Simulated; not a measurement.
# Li11 at 3 levels of theory: results, times and hardware

Li11 has 11 atoms, and is taken here as neutral and with spin multiplicity 2. A run at the PBE0/def2-TZVPD level (187 basis functions) needed 17 s, on 4 threads of an Arm Neoverse V1, building on an earlier run. Every run below took under a minute.

Neighbour distances: Li–Li 2.83 to 3.15 Å. Single points, run with an electronic-structure code. Settings: def2-TZVPD (187 functions); unrestricted; no search from other starts; started from an earlier run. Hardware for each run: 4 threads of an Arm Neoverse V1.

| Method | Energy (hartree) | Wall time |
| --- | --- | --- |
| PBE | −82.47847 | 6.5 s |
| r²SCAN | −82.65820 | 56 s |
| PBE0 | −82.51888 | 17 s |

No ratio to PBE is drawn for r²SCAN or PBE0, because of a start from an earlier run. ⟨S²⟩ of the unrestricted determinant reaches 0.97, against 0.75 for a pure spin state.

The PBE0 run was launched with `dft run in.yaml --threads 4 --pin off --events-out ev --progress --plain --max-ram 3916MiB`.

Each time is the wall time of a single run on a host shared with other jobs, which makes it rough. The program was a development build of December 2026, and later builds may differ in speed. Results belong to these settings; their convergence is not shown here.
